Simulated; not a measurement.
# How long does CCSD(T) take for C2HNOS?

C2HNOS (SMILES C#N.O=C=S) has 6 atoms, and is taken here as neutral and with spin multiplicity 1. A run at the CCSD(T)/def2-TZVPPD level (219 basis functions) took 50 s, on 4 threads of an Intel Xeon Platinum 8259CL (Cascade Lake). Every run below took under a minute.

Neighbour distances: C–S 1.56 Å, C–O 1.15 Å, C–N 1.15 Å, C–H 1.07 Å. No bond of normal length joins CHN and COS, which come within 3.24 Å. Single points, run with an electronic-structure code. Hardware for each run: 4 threads of an Intel Xeon Platinum 8259CL (Cascade Lake).

| Method | Basis | Energy (hartree) | Correlation energy (hartree) | HOMO–LUMO gap (eV) | Wall time | Notes |
| --- | --- | --- | --- | --- | --- | --- |
| PBE-D4 | def2-TZVPPD (219 functions) | −604.67033 | – | – | 1.8 s |  |
| revPBE-D4 | def2-TZVPPD (219 functions) | −604.95736 | – | – | 1.9 s |  |
| B97M-V | def2-TZVPPD (219 functions) | −604.93583 | – | – | 5.0 s |  |
| r²SCAN-D4 | def2-TZVPPD (219 functions) | −604.92896 | – | – | 2.8 s |  |
| HF | STO-3G (30 functions) | −596.07895 | – | – | 0.15 s |  |
| HSE06-D4 | def2-TZVPPD (219 functions) | −604.67106 | – | – | 2.5 s |  |
| PBE0-D4 | def2-TZVPPD (219 functions) | −604.68826 | – | 7.71 | 2.4 s |  |
| ωB97M-V | def2-TZVPPD (219 functions) | −604.98866 | – | – | 5.5 s |  |
| B2PLYP | def2-TZVPPD (219 functions) | −604.79938 | – | – | 4.8 s | 9 frozen orbitals |
| MP2 | def2-QZVPPD (367 functions) | −604.22615 | −0.95338 | – | 13 s | 9 frozen orbitals |
| CCSD(T) | def2-TZVPPD (219 functions) | −604.20249 | −0.94854 | – | 50 s | 9 frozen orbitals |

On like hardware and at like settings, ωB97M-V/def2-TZVPPD took about 3.0 times as long as PBE-D4/def2-TZVPPD, B2PLYP/def2-TZVPPD about 2.6 times and CCSD(T)/def2-TZVPPD about 27 times. No ratio to PBE-D4/def2-TZVPPD is drawn for MP2/def2-QZVPPD, since the runs differ in settings.

The CCSD(T)/def2-TZVPPD run was launched with `dft run in.yaml --threads 4 --pin off --events-out ev --progress --plain --max-ram 9574MiB`.

Each time is the wall time of a single run on a shared host, where other jobs can slow it. The times of the program are those of a development build of December 2026. Unless noted, its times include a search for a lower state from other starts. The results hold for the settings shown, and need not be converged.
